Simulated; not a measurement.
# The cost of calculations on GaBGeH5F

GaBGeH5F has 9 atoms, and is taken here with a charge of −1 and with spin multiplicity 2. A run at the B3LYP-D4/def2-SVPD level (159 basis functions) took 5.5 s, on 4 threads of an AMD EPYC 9R05.

Neighbour distances include: Ga–Ge 2.46 Å, Ge–F 1.76 Å, B–Ge 2.04 Å, Ge–H 1.55 Å. Single points, computed with an electronic-structure code. Settings: unrestricted. Each run used 4 threads of an AMD EPYC 9R05.

| Method | Basis | Energy (hartree) | Wall time |
| --- | --- | --- | --- |
| B97M-V | 6-31G* (102 functions) | −4128.23243 | 3.2 s |
| B3LYP-D4 | def2-SVPD (159 functions) | −4129.11147 | 5.5 s |

No cost ratio is given, since the runs differ in settings.

The B3LYP-D4/def2-SVPD run was launched with `dft run in.yaml --threads 4 --pin off --events-out ev --progress --plain --max-ram 10444MiB`.

Each time is the wall time of a single run on a shared host, where other jobs can slow it. The program was a development build of December 2026, and later builds may differ in speed. Unless noted, its times include a search for a lower state from other starts. The results hold for the settings shown, and need not be converged.
